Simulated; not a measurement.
# Timings for GeSbH2O2: HF and r²SCAN

GeSbH2O2 (SMILES [H][O+]=[Sb][H].[O+]#[Ge-]) has 6 atoms, and is taken here with a charge of +1 and with spin multiplicity 1. A run at the r²SCAN-D4/def2-SVP level (96 basis functions) finished in 2.6 s, on 1 thread of an Arm Neoverse V2. Every run below took under ten seconds.

Neighbour distances: Sb–O 1.85 Å, Ge–O 1.60 Å, Sb–H 1.70 Å, O–H 0.98 Å. No bond of normal length joins GeO and SbH2O, which come within 1.89 Å. Single points, run with an electronic-structure code. Each one ran with 1 thread of an Arm Neoverse V2.
- r²SCAN-D4 (def2-SVP, 96 functions; no search from other starts; core potential): 2.6 s; energy −2468.24830 hartree
- HF (STO-3G, 57 functions): 0.88 s; energy −8451.71970 hartree

No ratio is drawn from the two times, since the runs differ in settings.

The r²SCAN-D4/def2-SVP run was launched with `dft run input.yaml --threads 1 --pin off --max-ram 2610MiB --events-out events.jsonl --progress --plain --runs-dir runs`.

Each time is the wall time of a single run on a shared host, where other jobs can slow it. The times of the program are those of a development build of December 2026. Unless noted, its times include a search for a lower state from other starts. The results hold for the settings shown, and need not be converged.
